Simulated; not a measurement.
# What PBE and r²SCAN cost for Zr2TiO6

The system is a periodic cell of composition Zr2TiO6. A run at the r²SCAN level (9 atoms, 4×4×4 k mesh) took 90 s, on 4 threads of an Arm Neoverse V2.

Cell: 9 atoms, edges of 6.028, 6.028 and 6.668 Å, angles of 90.2°, 90.2° and 61.4°, 23.63 Å³ per atom. Single points, computed with an electronic-structure code. Settings: a 4×4×4 k mesh; no spin polarisation. Hardware for each run: 4 threads of an Arm Neoverse V2.
- PBE (plane waves to 420 eV with PAW; started from an earlier run; also analysis of states): 9.1 s; gap 4.12 eV
- r²SCAN (plane waves to 500 eV with PAW; also forces, stress, bands on a path, DOS, Bader charges and populations): 90 s; gap 4.62 eV, pressure −1.5 GPa, largest force 0.147 eV/Å

No cost ratio is given, since the runs differ in settings.

The r²SCAN run was launched with `dft run input.yaml --threads 4 --pin off --max-ram 8192MiB --backend cpu --events-out ev --progress --plain --runs-dir out`.

Times are wall-clock times, each measured once on a shared host, where other jobs can slow it. The times of the program are those of a development build of December 2026. Gaps are read on the k mesh, which can miss the band edges. Results belong to these settings; their convergence is not shown here.
